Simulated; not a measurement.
CH4AlNS: results and run times by method

CH4AlNS has 8 atoms, and is taken here as neutral and with spin multiplicity 3, which need not be its ground state. A run at the B3LYP/6-31G* level (76 basis functions) took 35 s, on 1 thread of an Arm Neoverse V2.

Neighbour distances include: Al–S 2.17 Å, C–S 1.85 Å, Al–N 1.76 Å, Al–C 2.44 Å. Single points, computed with an electronic-structure code. Settings: unrestricted. Each one ran with 1 thread of an Arm Neoverse V2.

Method  Basis                  Energy (hartree)  Wall time
HF      3-21G (52 functions)   −730.16543        5.1 s
B3LYP   6-31G* (76 functions)  −735.75282        35 s

No cost ratio is given, since the runs differ in settings.

The B3LYP/6-31G* run was launched with:
    dft run run.yaml --threads 1 --pin off --max-ram 2610MiB --events-out events.jsonl --progress --plain --runs-dir runs

Times are wall-clock times, each measured once on a host shared with other jobs, which makes it rough. The program was a development build of December 2026, and later builds may differ in speed. Unless noted, its times include a search for a lower state from other starts. The results hold for the settings shown, and need not be converged.
